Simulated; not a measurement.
Timings for MnH2S2: r²SCAN0 and B3LYP

MnH2S2 has 5 atoms, and is taken here as neutral and with spin multiplicity 8, which need not be its ground state. A run at the B3LYP/def2-SVP level (77 basis functions) needed 4.2 s, on 2 threads of an Intel Xeon 6975P-C (Granite Rapids). Every run below took under ten seconds.

Neighbour distances: Mn–S 2.25 Å, S–H 1.36 Å. Single point, computed with an electronic-structure code. Settings: def2-mTZVPP (97 functions); unrestricted; no search from other starts. r²SCAN0 took 5.5 s on 2 threads of an Intel Xeon 6975P-C (Granite Rapids). Result: energy −1948.39930 hartree.

Another geometry was used too. Neighbour distances: Mn–S 2.17 to 2.36 Å, S–H 1.32 to 1.36 Å. The geometry need not be a minimum. Single point, computed with an electronic-structure code. Settings: def2-SVP (77 functions); restricted open-shell; no search from other starts. B3LYP took 4.2 s on 2 threads of an Intel Xeon 6975P-C (Granite Rapids). Result: energy −1948.13518 hartree.

The B3LYP/def2-SVP run was launched with:
    dft run in.yaml --threads 2 --pin off --events-out ev --progress --plain --max-ram 4352MiB

Times are wall-clock times, each measured once on a host shared with other jobs, which makes it rough. The program was a development build of December 2026, and later builds may differ in speed. The results hold for the settings shown, and need not be converged.
